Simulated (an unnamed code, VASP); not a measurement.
# Timings for Na2IrAuF6: r²SCAN

The system is a crystal of composition Na2IrAuF6. A run at the r²SCAN level (10 atoms, 8×8×8 k mesh) took 1.9 min in the unnamed code, on 2 threads of an Arm Neoverse N1.

Cell: 10 atoms, space group Fm-3m, edges of 6.245 Å, angles of 60°, 17.22 Å³ per atom. Single point with forces, stress, populations and fields on a grid, computed with VASP 6.6.1. Settings: plane waves to 600 eV with PAW (Au, F, Ir, Na_pv); a 4×4×4 k mesh; spin-polarised; PBE+U (U = 3 eV on Ir) with 1 MPI rank on an Intel Xeon. Result: gap 0.95 eV, pressure −0.2 GPa, largest force 0.042 eV/Å.

Another cell: 10 atoms, space group Fm-3m, edges of 6.110 Å, angles of 60°, 16.13 Å³ per atom. Single point with forces, stress and populations, run with the unnamed code. Settings: plane waves to 500 eV with PAW; an 8×8×8 k mesh; spin-polarised. r²SCAN took 1.9 min on 2 threads of an Arm Neoverse N1. Result: gap 0.81 eV, pressure 1.8 GPa, largest force 0.118 eV/Å.

The r²SCAN run was launched with `dft run input.yaml --threads 2 --pin off --max-ram 3584MiB --backend cpu --events-out ev --progress --plain --runs-dir out`.

Each time is the wall time of a single run on a host shared with other jobs, which makes it rough. The times of the unnamed code are those of a development build of December 2026. With spin, its times can include a search for a lower state. Gaps are read on the k mesh, which can miss the band edges. Some runs may not have reached the lowest state. The results hold for the settings shown, and need not be converged.
